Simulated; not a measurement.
# Timings for Ga2Cl6: PBE, CCSD(T) and more

Ga2Cl6 has 8 atoms, and is taken here as neutral and with spin multiplicity 1. A run at the CCSD(T)/def2-SVP level (172 basis functions) needed 70 s, on 4 threads of an Arm Neoverse V1, building on an earlier run.

Neighbour distances: Ga–Cl 2.14 to 2.36 Å. Single points, computed with an electronic-structure code. Settings: no search from other starts. Each run used 4 threads of an Arm Neoverse V1.

| Method | Basis | Energy (hartree) | Correlation energy (hartree) | HOMO–LUMO gap (eV) | Wall time | Notes |
| --- | --- | --- | --- | --- | --- | --- |
| PBE-D4 | def2-TZVP (318 functions) | −6609.66973 | – | 4.90 | 6.5 s | started from an earlier run |
| r²SCAN-D4 | def2-TZVP (318 functions) | −6611.17784 | – | 5.51 | 16 s | started from an earlier run |
| HF | 6-31G (132 functions) | −6602.98176 | – | 13.56 | 2.2 s |  |
| HSE06-D4 | def2-TZVP (318 functions) | −6609.92497 | – | 6.51 | 16 s | started from an earlier run |
| PBE0-D4 | def2-TZVP (318 functions) | −6609.97149 | – | 7.28 | 22 s | started from an earlier run |
| ωB97X-V | def2-TZVP (318 functions) | −6610.60468 | – | 11.87 | 36 s | started from an earlier run |
| B2PLYP | def2-TZVP (318 functions) | −6609.85702 | – | – | 25 s | 48 frozen orbitals; started from an earlier run |
| MP2 | def2-TZVP (318 functions) | −6605.50737 | −1.54345 | – | 18 s | 48 frozen orbitals; started from an earlier run |
| RPA@PBE | def2-TZVP (318 functions) | −6606.28060 | −2.45387 | – | 16 s | 48 frozen orbitals; started from an earlier run |
| CCSD(T) | def2-SVP (172 functions) | −6603.81041 | −1.28344 | – | 70 s | 48 frozen orbitals; started from an earlier run |

No ratio to PBE-D4/def2-TZVP is drawn for the higher levels, because of different settings or a start from an earlier run.

The CCSD(T)/def2-SVP run was launched with `dft run in.yaml --threads 4 --pin off --events-out ev --progress --plain --max-ram 4787MiB`.

Each time is the wall time of a single run on a shared host, where other jobs can slow it. The times of the program are those of a development build of December 2026. Results belong to these settings; their convergence is not shown here.
